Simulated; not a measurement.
How long does r²SCAN take for C3H5BrN2Si?

C3H5BrN2Si (SMILES [SiH3]c1cc(Br)[nH]n1) has 12 atoms, and is taken here as neutral and with spin multiplicity 1. A run at the r²SCAN-D4/def2-SVP level (145 basis functions) took 10 s, on 2 threads of an AMD EPYC (Zen 3). Every run below took under a minute.

Neighbour distances include: C–Br 1.88 Å, Si–C 1.88 Å, N–N 1.33 Å, C–N 1.33 to 1.35 Å. Single points, run with an electronic-structure code. Each run used 2 threads of an AMD EPYC (Zen 3).

Method     Basis                     Energy (hartree)  HOMO–LUMO gap (eV)  Wall time  Notes
r²SCAN-D4  def2-SVP (145 functions)  −3089.71993       5.36                10 s       no search from other starts
HF         STO-3G (57 functions)     −3052.85472       –                   2.3 s

No cost ratio is given, since the runs differ in settings.

The r²SCAN-D4/def2-SVP run was launched with:
    dft run input.yaml --threads 2 --pin off --max-ram 5220MiB --events-out events.jsonl --progress --plain --runs-dir runs

Times are wall-clock times, each measured once on a shared host, where other jobs can slow it. The times of the program are those of a development build of December 2026. Unless noted, its times include a search for a lower state from other starts. Results belong to these settings; their convergence is not shown here.
